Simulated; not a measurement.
How long does r²SCAN take for CH7Si2Zn?

CH7Si2Zn (SMILES C[SiH2][SiH+][ZnH]) has 11 atoms, and is taken here with a charge of +1 and with spin multiplicity 1. A run at the r²SCAN-D4/def2-SVP level (116 basis functions) finished in 1.8 s, on 2 threads of an Intel Xeon 6975P-C (Granite Rapids).

Neighbour distances include: Zn–Si 2.50 Å, Si–Si 2.40 Å, Si–C 1.90 Å, Zn–H 1.51 Å. Single points, run with an electronic-structure code. Each one ran with 2 threads of an Intel Xeon 6975P-C (Granite Rapids).

Method     Basis                     Energy (hartree)  HOMO–LUMO gap (eV)  Wall time  Notes
r²SCAN-D4  def2-SVP (116 functions)  −2399.81676       2.05                1.8 s      no search from other starts
HF         STO-3G (48 functions)     −2369.72658       –                   1.3 s

No ratio is drawn from the two times, since the runs differ in settings.

The r²SCAN-D4/def2-SVP run was launched with:
    dft run input.yaml --threads 2 --pin off --max-ram 4350MiB --events-out events.jsonl --progress --plain --runs-dir runs

Each time is the wall time of a single run on a shared host, where other jobs can slow it. The times of the program are those of a development build of December 2026. Unless noted, its times include a search for a lower state from other starts. Results belong to these settings; their convergence is not shown here.
